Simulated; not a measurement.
# CH2LiN: results and run times by method

CH2LiN has 5 atoms, and is taken here as neutral and with spin multiplicity 1. A run at the CCSD(T)/def2-TZVPP level (109 basis functions) finished in 6.6 s, on 1 thread of an Arm Neoverse V1. Every run below took under ten seconds.

Neighbour distances include: C–N 1.31 Å, Li–N 1.77 Å, Li–C 2.15 Å, N–H 1.02 Å. Single points, computed with an electronic-structure code. Each run used 1 thread of an Arm Neoverse V1.

| Method | Basis | Energy (hartree) | Wall time | Notes |
| --- | --- | --- | --- | --- |
| r²SCAN-D4 | def2-SVP (47 functions) | −101.37949 | 1.2 s | no search from other starts |
| HF | STO-3G (17 functions) | −99.54848 | 0.08 s |  |

No ratio is drawn from the two times, since the runs differ in settings.

Another geometry was used too. Neighbour distances include: C–N 1.30 Å, Li–N 1.75 Å, Li–C 2.16 Å, N–H 1.01 Å. Single point, computed with an electronic-structure code. Settings: def2-TZVPP (109 functions). CCSD(T) (2 frozen orbitals) took 6.6 s on 1 thread of an Arm Neoverse V1. Result: energy −101.35055 hartree, correlation energy −0.44198 hartree.

The CCSD(T)/def2-TZVPP run was launched with `dft run input.yaml --threads 1 --pin off --max-ram 2610MiB --events-out events.jsonl --progress --plain --runs-dir runs`.

Each time is the wall time of a single run on a shared host, where other jobs can slow it. The times of the program are those of a development build of December 2026. Unless noted, its times include a search for a lower state from other starts. Results belong to these settings; their convergence is not shown here.
